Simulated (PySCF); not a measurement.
# The cost of calculations on C5H5F2Sm

C5H5F2Sm has 13 atoms, and is taken here as neutral and with spin multiplicity 1. A run at the r²SCAN level (156 basis functions) took 14 s in PySCF, on 4 threads of an Intel Xeon at 2.7 GHz, building on an earlier run.

Neighbour distances: Sm–F 2.07 Å, Sm–C 2.73 to 2.75 Å, C–C 1.41 to 1.42 Å, C–H 1.09 Å. Single points with forces, run with PySCF 2.14.0. Settings: Sm lcecp-1-SVP with ECP51, C def2-SVP, H def2-SVP, F def2-SVP (156 functions); density fitting; 5 f electrons in the core, outside the multiplicity; started from an earlier run. Hardware for each run: 4 threads of an Intel Xeon at 2.7 GHz.

| Method | Energy (hartree) | HOMO–LUMO gap (eV) | Dipole (D) | Wall time |
| --- | --- | --- | --- | --- |
| PBE | −427.42647 | 3.32 | 1.68 | 11 s |
| r²SCAN | −427.66755 | 3.88 | 1.67 | 14 s |

No ratio is drawn from the two times, because of a start from an earlier run.

The r²SCAN run was launched with `OMP_NUM_THREADS=4 python run.py`.

Times are wall-clock times, each measured once on a host shared with other jobs, which makes it rough. The results hold for the settings shown, and need not be converged.
